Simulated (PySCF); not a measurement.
# Timings for C7H7NS: CAM-B3LYP and PBE0

C7H7NS (SMILES CC(=S)c1cccnc1) has 16 atoms, and is taken here as neutral and with spin multiplicity 1. An NMR calculation at the PBE0/pcSseg-1 level (195 basis functions) needed 32 s in PySCF, on 1 thread of an Arm Neoverse V1. Every run below took under a minute.

Neighbour distances: C–S 1.64 Å, C–N 1.32 Å, C–C 1.38 to 1.49 Å, C–H 1.08 to 1.09 Å. NMR calculations, computed with PySCF 2.14.0 (with in-house routines). Settings: density fitting. Hardware for each run: 1 thread of an Arm Neoverse V1.

| Method | Basis | Mean C shielding (ppm) | Mean H shielding (ppm) | HOMO–LUMO gap (eV) | Wall time | Notes |
| --- | --- | --- | --- | --- | --- | --- |
| CAM-B3LYP | pcseg-1 (165 functions) | 47.5 | 25.44 | 6.14 | 32 s |  |
| PBE0 | pcSseg-1 (195 functions) | 41.1 | 25.21 | 3.75 | 32 s | also field gradients and a triplet excitation |

No cost ratio is given, since the runs differ in settings.

Times are wall-clock times, each measured once on a host shared with other jobs, which makes it rough. Results belong to these settings; their convergence is not shown here.
